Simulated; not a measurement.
# CH4MoO4 at 3 levels of theory: results, times and hardware

CH4MoO4 has 10 atoms, and is taken here as neutral and with spin multiplicity 3, which need not be its ground state. A run at the PBE0/def2-SVPD level (178 basis functions) finished in 43 s, on 2 threads of an Arm Neoverse V1. Every run below took under a minute.

Neighbour distances: Mo–O 1.68 to 1.78 Å, C–O 1.38 Å, O–H 0.96 Å, C–H 1.10 Å. Single points, computed with an electronic-structure code. Settings: unrestricted. Each run used 2 threads of an Arm Neoverse V1.
- r²SCAN-D4 (def2-SVP, 121 functions; no search from other starts; core potential): 7.2 s; energy −409.19518 hartree
- HF (STO-3G, 56 functions): 7.8 s; energy −4271.09061 hartree

No ratio is drawn from the two times, since the runs differ in settings. ⟨S²⟩ of the unrestricted determinant reaches 2.39, against 2.00 for a pure spin state.

Another geometry was used too. Neighbour distances: Mo–O 1.68 to 1.87 Å, C–O 1.40 Å, O–H 0.96 Å, C–H 1.10 Å. Single point, computed with an electronic-structure code. Settings: def2-SVPD (178 functions); unrestricted; core potential. PBE0 took 43 s on 2 threads of an Arm Neoverse V1. Result: energy −408.98312 hartree.

The PBE0/def2-SVPD run was launched with `dft run input.yaml --threads 2 --pin off --max-ram 5220MiB --events-out events.jsonl --progress --plain --runs-dir runs`.

Each time is the wall time of a single run on a host shared with other jobs, which makes it rough. The times of the program are those of a development build of December 2026. Unless noted, its times include a search for a lower state from other starts. The results hold for the settings shown, and need not be converged.
